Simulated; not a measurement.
# How long does PBE0 take for C3H8Si?

C3H8Si has 12 atoms, and is taken here with a charge of −1 and with spin multiplicity 2. A run at the PBE0-D4/def2-TZVPD level (226 basis functions) took 60 s, on 4 threads of an Intel Xeon at 2.5 GHz, building on an earlier run. Every run below took under five minutes.

Neighbour distances: Si–C 1.90 Å, C–C 1.34 to 1.49 Å, Si–H 1.49 to 1.50 Å, C–H 1.09 to 1.10 Å. Single points, computed with an electronic-structure code. Settings: def2-TZVPD (226 functions); unrestricted; no search from other starts; started from an earlier run. Each one ran with 4 threads of an Intel Xeon at 2.5 GHz.

| Method | Energy (hartree) | Wall time |
| --- | --- | --- |
| PBE-D4 | −408.29107 | 21 s |
| r²SCAN-D4 | −408.49688 | 33 s |
| PBE0-D4 | −408.33346 | 60 s |

No ratio to PBE-D4 is drawn for r²SCAN-D4 or PBE0-D4, because of a start from an earlier run. The highest filled level lies above zero in at least one run, where the extra charge is then held only by the finite basis.

The PBE0-D4 run was launched with `dft run in.yaml --threads 4 --pin off --events-out ev --progress --plain --max-ram 3916MiB`.

Each time is the wall time of a single run on a shared host, where other jobs can slow it. The program was a development build of December 2026, and later builds may differ in speed. Results belong to these settings; their convergence is not shown here.
